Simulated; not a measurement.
# What r²SCAN and PBE0 cost for GeH3Cl2F

GeH3Cl2F has 7 atoms, and is taken here as neutral and with spin multiplicity 1. A geometry optimisation at the PBE0-D4/def2-SVP level (97 basis functions) finished in 37 s, on 2 threads of an Arm Neoverse V1. Every run below took under a minute.

Neighbour distances at the start: Ge–Cl 2.15 Å, Ge–H 1.52 to 1.54 Å, F–H 0.92 Å. No bond of normal length joins GeH2Cl2 and HF, which come within 1.86 Å. Geometry optimisation, run with an electronic-structure code. Settings: def2-SVP (97 functions). PBE0-D4 took 37 s on 2 threads of an Arm Neoverse V1. Result: energy −3097.83528 hartree, dipole 3.95 D.

Neighbour distances at the start: Ge–Cl 2.15 to 2.21 Å, Ge–H 1.52 to 1.53 Å, F–H 0.93 Å. No bond of normal length joins GeH2Cl2 and HF, which come within 2.55 Å. Geometry optimisation, computed with an electronic-structure code. Settings: def2-SVP (97 functions). r²SCAN-D4 took 20 s on 4 threads of an Arm Neoverse V1. Result: energy −3098.39256 hartree, dipole 2.26 D.

The PBE0-D4 run was launched with `dft run input.yaml --threads 2 --pin off --max-ram 3072MiB --backend cpu --events-out ev --progress --plain --runs-dir out`.

Each time is the wall time of a single run on a host shared with other jobs, which makes it rough. The program was a development build of December 2026, and later builds may differ in speed. Unless noted, its times include a search for a lower state from other starts. Results belong to these settings; their convergence is not shown here.
